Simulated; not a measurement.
What HF and r²SCAN cost for C6H10FO

C6H10FO (SMILES C[C+](C)C1CC(F)O1) has 18 atoms, and is taken here with a charge of +1 and with spin multiplicity 1. A run at the r²SCAN-D4/def2-SVP level (162 basis functions) needed 2.3 s, on 4 threads of an Arm Neoverse V1. Every run below took under ten seconds.

Neighbour distances: C–F 1.35 Å, C–O 1.41 to 1.42 Å, C–C 1.44 to 1.55 Å, C–H 1.09 to 1.11 Å. Single points, run with an electronic-structure code. Each one ran with 4 threads of an Arm Neoverse V1.

Method     Basis                     Energy (hartree)  Wall time  Notes
r²SCAN-D4  def2-SVP (162 functions)  −408.86493        2.3 s      no search from other starts
HF         STO-3G (50 functions)     −401.89348        0.24 s

No ratio is drawn from the two times, since the runs differ in settings.

The r²SCAN-D4/def2-SVP run was launched with:
    dft run input.yaml --threads 4 --pin off --max-ram 7830MiB --events-out events.jsonl --progress --plain --runs-dir runs

Each time is the wall time of a single run on a shared host, where other jobs can slow it. The program was a development build of December 2026, and later builds may differ in speed. Unless noted, its times include a search for a lower state from other starts. The results hold for the settings shown, and need not be converged.
